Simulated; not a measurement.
# SnN3H2F: results and run times by method

SnN3H2F has 7 atoms, and is taken here as neutral and with spin multiplicity 1. A run at the r²SCAN-D4/def2-SVP level (92 basis functions) finished in 2.5 s, on 1 thread of an Intel Xeon Platinum 8259CL (Cascade Lake).

Neighbour distances: Sn–N 1.86 to 2.62 Å, N–N 1.10 Å, F–H 0.98 Å, N–H 1.01 Å. No bond of normal length joins HF and SnN3H, which come within 1.60 Å. Single points, computed with an electronic-structure code. Each run used 1 thread of an Intel Xeon Platinum 8259CL (Cascade Lake).

| Method | Basis | Energy (hartree) | HOMO–LUMO gap (eV) | Wall time | Notes |
| --- | --- | --- | --- | --- | --- |
| r²SCAN-D4 | def2-SVP (92 functions) | −479.31716 | 3.00 | 2.5 s | no search from other starts; core potential |
| HF | STO-3G (49 functions) | −6223.58668 | – | 1.1 s |  |

No ratio is drawn from the two times, since the runs differ in settings.

The r²SCAN-D4/def2-SVP run was launched with `dft run input.yaml --threads 1 --pin off --max-ram 2610MiB --events-out events.jsonl --progress --plain --runs-dir runs`.

Each time is the wall time of a single run on a host shared with other jobs, which makes it rough. The program was a development build of December 2026, and later builds may differ in speed. Unless noted, its times include a search for a lower state from other starts. Results belong to these settings; their convergence is not shown here.
